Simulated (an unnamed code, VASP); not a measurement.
# RbSbO3 at 4 levels of theory: results, times and hardware

The system is a crystal of composition RbSbO3. A run at the HSE06 level (5 atoms, 4×4×4 k mesh) needed 9.4 s in the unnamed code, on 4 threads of an Arm Neoverse V2.

Cell: 5 atoms, space group Pm-3m, edges of 4.022 Å, angles of 90°, 13.01 Å³ per atom. Single points, run with the unnamed code. Settings: no spin polarisation.

| Method | Basis | k mesh | Gap (eV) | Pressure (GPa) | Wall time | Hardware | Notes |
| --- | --- | --- | --- | --- | --- | --- | --- |
| PBE | PAW, 420 eV | 4×4×4 | none | 7.0 | 0.56 s | 4 threads, Arm Neoverse V2 | also forces, stress and fields on a grid |
| r²SCAN | PAW, 500 eV | 6×6×6 | none | – | 44 s | 2 threads, AMD EPYC 7R13 (Zen 3) | also fields on a grid and optical spectra |
| HSE06 | PAW, 420 eV | 4×4×4 | none | −0.8 | 9.4 s | 4 threads, Arm Neoverse V2 | also forces and stress |

No ratio to PBE is drawn for r²SCAN or HSE06, since the runs differ in hardware or settings.

Starting cell: 5 atoms, space group Pm-3m, edges of 4.091 Å, angles of 90°, 13.69 Å³ per atom. Relaxations of cell and atoms, run with VASP 6.6.1. Settings: no spin polarisation.

| Method | Basis | k mesh | Relaxed volume (Å³/atom) | Gap (eV) | Hardware |
| --- | --- | --- | --- | --- | --- |
| LDA | PAW (O, Rb_sv, Sb), 600 eV | 4×4×4 | 12.75 | none | 1 MPI rank, AMD EPYC (Zen 3) |
| r²SCAN | PAW (O, Rb_sv, Sb), 660 eV | 5×5×5 | 13.02 | none | 1 MPI rank, AMD EPYC (Zen 5) |

The HSE06 run was launched with `dft run input.yaml --threads 4 --pin off --max-ram 4608MiB --backend cpu --events-out ev --progress --plain --runs-dir out`.

Each time is the wall time of a single run on a shared host, where other jobs can slow it. The unnamed code was a development build of December 2026, and later builds may differ in speed. The results hold for the settings shown, and need not be converged.
